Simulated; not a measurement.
# C2H6N2Si3 at 3 levels of theory: results, times and hardware

C2H6N2Si3 (SMILES N#C[Si]([SiH3])([SiH3])C#N) has 13 atoms, and is taken here as neutral and with spin multiplicity 1. A run at the CCSD(T)/def2-SVP level (140 basis functions) finished in 24 s, on 2 threads of an Intel Xeon Platinum 8259CL (Cascade Lake). Every run below took under a minute.

Neighbour distances: Si–Si 2.36 Å, Si–C 1.86 Å, C–N 1.17 Å, Si–H 1.50 Å. Single points, computed with an electronic-structure code. Hardware for each run: 2 threads of an Intel Xeon Platinum 8259CL (Cascade Lake).
- MP2 (def2-TZVPP, 334 functions; 19 frozen orbitals): 18 s; energy −1056.06100 hartree, correlation energy −1.03896 hartree
- CCSD(T) (def2-SVP, 140 functions; 19 frozen orbitals): 24 s; energy −1055.44420 hartree, correlation energy −0.94914 hartree

No ratio is drawn from the two times, since the runs differ in settings.

Another geometry was used too. Neighbour distances: Si–Si 2.33 to 2.34 Å, Si–C 1.87 Å, C–N 1.15 Å, Si–H 1.46 Å. Single point, computed with an electronic-structure code. Settings: def2-SVP (140 functions); no search from other starts. r²SCAN-D4 took 2.9 s on 2 threads of an Intel Xeon Platinum 8259CL (Cascade Lake). Result: energy −1057.16505 hartree, HOMO–LUMO gap 5.84 eV.

The CCSD(T)/def2-SVP run was launched with `dft run input.yaml --threads 2 --pin off --max-ram 5220MiB --events-out events.jsonl --progress --plain --runs-dir runs`.

Each time is the wall time of a single run on a shared host, where other jobs can slow it. The times of the program are those of a development build of December 2026. Unless noted, its times include a search for a lower state from other starts. The results hold for the settings shown, and need not be converged.
